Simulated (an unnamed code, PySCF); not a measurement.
What CCSD(T) cost for C3H5F3O

C3H5F3O (SMILES COC(F)C(F)F) has 12 atoms, and is taken here as neutral and with spin multiplicity 1. A run at the CCSD(T)/def2-TZVPP level (287 basis functions) finished in 5.7 min in the unnamed code, on 8 threads of an Arm Neoverse V2.

Neighbour distances: C–F 1.34 to 1.37 Å, C–O 1.36 to 1.42 Å, C–C 1.52 Å, C–H 1.09 to 1.10 Å. Single points, computed with the unnamed code. Each one ran with 8 threads of an Arm Neoverse V2.

Method        Basis                       Energy (hartree)  Correlation energy (hartree)  HOMO–LUMO gap (eV)  Dipole (D)  Wall time  Notes
LDA           def2-TZVPP (287 functions)  −488.76623        –                             7.45                –           0.90 s
revPBE-D4     def2-TZVPP (287 functions)  −492.13883        –                             7.59                –           1.5 s
B97M-V        def2-TZVPP (287 functions)  −492.14739        –                             8.28                –           6.5 s
r²SCAN-D4     def2-TZVPP (287 functions)  −492.05245        –                             8.52                3.30        3.5 s      also forces
CAM-B3LYP-D4  def2-TZVPP (287 functions)  −492.13623        –                             12.37               –           2.5 s
HSE06-D4      def2-TZVPP (287 functions)  −491.75865        –                             9.31                –           2.2 s
PBE0-D4       def2-TZVPP (287 functions)  −491.78095        –                             10.09               –           2.2 s
PBE-QIDH      def2-TZVPP (287 functions)  −491.71175        –                             –                   –           4.4 s      7 frozen orbitals
MP2           def2-QZVPP (549 functions)  −491.51707        −1.60245                      –                   –           19 s       7 frozen orbitals
RPA@PBE       def2-TZVPP (287 functions)  −492.08871        −2.28210                      –                   –           4.5 s      7 frozen orbitals
CCSD(T)       def2-TZVPP (287 functions)  −491.45041        −1.55744                      –                   –           5.7 min    7 frozen orbitals

On like hardware and at like settings, PBE-QIDH/def2-TZVPP took about 3.0 times as long as revPBE-D4/def2-TZVPP, RPA@PBE/def2-TZVPP about 3.1 times and CCSD(T)/def2-TZVPP about 230 times. No ratio to revPBE-D4/def2-TZVPP is drawn for r²SCAN-D4/def2-TZVPP or MP2/def2-QZVPP, since the runs differ in settings.

Another geometry was used too. Neighbour distances: C–F 1.34 to 1.38 Å, C–O 1.35 to 1.41 Å, C–C 1.52 Å, C–H 1.10 to 1.11 Å. NMR calculations, computed with PySCF 2.14.0 (with in-house routines). Settings: pcSseg-1 (144 functions); density fitting. Each run used 1 thread of an Arm Neoverse V2.

Method  Mean C shielding (ppm)  Mean H shielding (ppm)  HOMO–LUMO gap (eV)
PBE     82.9                    26.84                   7.63
PBE0    90.8                    27.04                   10.18

The CCSD(T)/def2-TZVPP run was launched with:
    dft run in.yaml --threads 8 --pin off --events-out ev --progress --plain --max-ram 18278MiB

Each time is the wall time of a single run on a shared host, where other jobs can slow it. The unnamed code was a development build of December 2026, and later builds may differ in speed. Unless noted, its times include a search for a lower state from other starts. Results belong to these settings; their convergence is not shown here.
